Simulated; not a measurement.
# GeSi48C47: results and run times by method

The system is a supercell of composition GeSi48C47 with a charge of +1 per cell. A run at the HSE06 level (96 atoms, 1×1×1 shifted k mesh) finished in 2.4 min, on one NVIDIA H100 GPU and 2 threads of an AMD EPYC 7R13 (Zen 3). Every run below took under five minutes.

Cell: 96 atoms, edges of 9.234, 10.663 and 10.076 Å, angles of 90°, 10.33 Å³ per atom. Single point with forces, populations and analysis of states, run with an electronic-structure code. Settings: plane waves to 420 eV with PAW; a 1×1×1 shifted k mesh; spin-polarised; symmetry off. HSE06 took 2.4 min on one NVIDIA H100 GPU and 2 threads of an AMD EPYC 7R13 (Zen 3). Result: largest force 0.407 eV/Å.

At one k point in this cell, the results of HSE06 may be off.

Starting cell: 96 atoms, edges of 9.234, 10.663 and 10.076 Å, angles of 90°, 10.33 Å³ per atom. Its atoms' positions may differ from those above. Relaxation of the atoms, computed with an electronic-structure code. Further output: populations. Settings: plane waves to 420 eV with PAW; a 1×1×1 shifted k mesh; spin-polarised; symmetry off. PBEsol took 65 s on one NVIDIA H100 GPU and 2 threads of an AMD EPYC 7R13 (Zen 3). Result: gap 0.20 eV, net moment 1.00 μB.

The HSE06 run was launched with `dft run in.yaml --threads 2 --pin off --max-ram 30400MiB --runs-dir r --events-out ev --progress --plain --backend cuda --devices 0, --max-vram 18GiB`.

Each time is the wall time of a single run on a host shared with other jobs, which makes it rough. Other jobs may have used the GPU too. The times of the program are those of a development build of December 2026. With spin, its times can include a search for a lower state. Gaps lie between the cell's highest filled and lowest empty level on the k mesh. Results belong to these settings; their convergence is not shown here.
